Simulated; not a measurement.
# Timings for GaSnHSO: HF and r²SCAN

GaSnHSO (SMILES [OH][Ga][S][Sn]) has 5 atoms, and is taken here as neutral and with spin multiplicity 3, which need not be its ground state. A run at the r²SCAN-D4/def2-SVP level (95 basis functions) needed 8.1 s, on 1 thread of an Arm Neoverse V1. Every run below took under a minute.

Neighbour distances: Sn–S 2.42 Å, Ga–S 2.49 Å, Ga–O 1.73 Å, O–H 0.95 Å. Single points, run with an electronic-structure code. Settings: unrestricted. Each one ran with 1 thread of an Arm Neoverse V1.
- r²SCAN-D4 (def2-SVP, 95 functions; no search from other starts; core potential): 8.1 s; energy −2612.79360 hartree
- HF (STO-3G, 60 functions): 48 s; energy −8331.86657 hartree

No cost ratio is given, since the runs differ in settings.

The r²SCAN-D4/def2-SVP run was launched with `dft run input.yaml --threads 1 --pin off --max-ram 2610MiB --events-out events.jsonl --progress --plain --runs-dir runs`.

Each time is the wall time of a single run on a shared host, where other jobs can slow it. The times of the program are those of a development build of December 2026. Unless noted, its times include a search for a lower state from other starts. Results belong to these settings; their convergence is not shown here.
